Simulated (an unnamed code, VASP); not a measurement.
Rb2PdP2: results and run times by method

The system is a crystal of composition Rb2PdP2. A relaxation of cell and atoms at the r²SCAN+rVV10 level (5 atoms, 6×6×6 k mesh) finished in 2.9 h in VASP, with 1 MPI rank on an Intel Xeon.

Starting cell: 5 atoms, space group I4/mmm, edges of 8.142 Å, angles of 145.2°, 145.2° and 50°, 34.92 Å³ per atom. Relaxation of cell and atoms, run with VASP 6.6.1. Settings: plane waves to 550 eV with PAW (P, Pd, Rb_sv); a 6×6×6 k mesh; no spin polarisation. r²SCAN+rVV10 took 2.9 h with 1 MPI rank on an Intel Xeon. Result: relaxed volume 35.47 Å³/atom, gap 0.24 eV.

The time of r²SCAN+rVV10 includes a first relaxation with PBE, which took 51 min.

Starting cell: 5 atoms, space group I4/mmm, edges of 8.014 Å, angles of 147.9°, 147.9° and 46.1°, 29.02 Å³ per atom. Relaxation of cell and atoms, run with the unnamed code. Settings: plane waves to 420 eV with PAW; a 6×6×6 k mesh; no spin polarisation. PBEsol result: relaxed volume 34.92 Å³/atom, gap 0.12 eV.

Each step of the r²SCAN+rVV10 run was launched with:
    mpirun -np 1 vasp_std > vasp.out

Times are wall-clock times, each measured once on a host shared with other jobs, which makes it rough. The unnamed code was a development build of December 2026. Gaps are read on the k mesh, which can miss the band edges. The results hold for the settings shown, and need not be converged.
